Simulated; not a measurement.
What HF and r²SCAN cost for C4H8B2

C4H8B2 (SMILES BC(=C)C(B)=C) has 14 atoms, and is taken here as neutral and with spin multiplicity 1. A run at the r²SCAN-D4/def2-SVP level (124 basis functions) needed 1.5 s, on 2 threads of an Intel Xeon 6975P-C (Granite Rapids). Every run below took under ten seconds.

Neighbour distances: C–C 1.34 to 1.49 Å, B–C 1.55 Å, C–H 1.08 Å, B–H 1.17 Å. Single points, run with an electronic-structure code. Each one ran with 2 threads of an Intel Xeon 6975P-C (Granite Rapids).

Method     Basis                     Energy (hartree)  HOMO–LUMO gap (eV)  Wall time  Notes
r²SCAN-D4  def2-SVP (124 functions)  −206.54751        3.76                1.5 s      no search from other starts
HF         STO-3G (38 functions)     −202.91234        –                   0.20 s

No cost ratio is given, since the runs differ in settings.

The r²SCAN-D4/def2-SVP run was launched with:
    dft run input.yaml --threads 2 --pin off --max-ram 5220MiB --events-out events.jsonl --progress --plain --runs-dir runs

Times are wall-clock times, each measured once on a shared host, where other jobs can slow it. The times of the program are those of a development build of December 2026. Unless noted, its times include a search for a lower state from other starts. Results belong to these settings; their convergence is not shown here.
